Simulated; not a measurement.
# The cost of calculations on LaZr31O63

The system is a supercell of composition LaZr31O63 with a charge of −1 per cell. A run at the HSE06 level (95 atoms, 1×1×1 k mesh) finished in 5.5 min, on 8 threads of an Intel Xeon at 2.5 GHz (Skylake/Cascade Lake), building on an earlier run. Every run below took under ten minutes.

Cell: 95 atoms, edges of 10.241, 10.241 and 10.568 Å, angles of 90°, 11.67 Å³ per atom. Single points with forces, run with an electronic-structure code. Settings: no spin polarisation. Hardware for each run: 8 threads of an Intel Xeon at 2.5 GHz (Skylake/Cascade Lake).

| Method | Basis | k mesh | Gap (eV) | Largest force (eV/Å) | Wall time | Notes |
| --- | --- | --- | --- | --- | --- | --- |
| PBE | PAW (an earlier set), 420 eV | 2×2×2 shifted | 0.97 | 0.056 | 2.2 min | started from an earlier run; also populations and analysis of states |
| r²SCAN | PAW (an earlier set), 500 eV | 1×1×1 | 1.23 | 0.107 | 35 s |  |
| HSE06 | PAW (an earlier set), 420 eV | 1×1×1 | 1.83 | 0.190 | 5.5 min | started from an earlier run; also populations and analysis of states |

No ratio to PBE is drawn for r²SCAN or HSE06, since the runs differ in settings.

The HSE06 run was launched with `dft run input.yaml --threads 8 --pin off --max-ram 19783MiB --backend cpu --events-out ev --progress --plain --runs-dir out`.

Times are wall-clock times, each measured once on a shared host, where other jobs can slow it. The times of the program are those of a development build of December 2026. Gaps lie between the cell's highest filled and lowest empty level on the k mesh. The results hold for the settings shown, and need not be converged.
